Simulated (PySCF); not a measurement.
# What WP04 and B3LYP cost for C8H4N2

C8H4N2 (SMILES C=C1C(C#N)=CC=C1C#N) has 14 atoms, and is taken here as neutral and with spin multiplicity 1. A run at the B3LYP/def2-SVP level (160 basis functions) needed 11 s in PySCF, on 1 thread of an Arm Neoverse V2.

Neighbour distances: C–N 1.15 Å, C–C 1.33 to 1.47 Å, C–H 1.07 to 1.08 Å. NMR calculation, computed with PySCF 2.14.0 (with in-house routines). Settings: pcSseg-1 (190 functions); density fitting; continuum solvent, methanol. WP04 took 27 s on 1 thread of an Arm Neoverse V2. Result: mean C shielding 40.1 ppm, mean H shielding 24.57 ppm, HOMO–LUMO gap 3.21 eV.

The geometry is the same as above. Single point, computed with PySCF 2.14.0 (with in-house routines). Settings: def2-SVP (160 functions); density fitting; continuum solvent, methanol. B3LYP took 11 s on 1 thread of an Arm Neoverse V2. Result: energy −416.38790 hartree, HOMO–LUMO gap 3.70 eV, dipole 1.99 D.

Each time is the wall time of a single run on a shared host, where other jobs can slow it. Results belong to these settings; their convergence is not shown here.
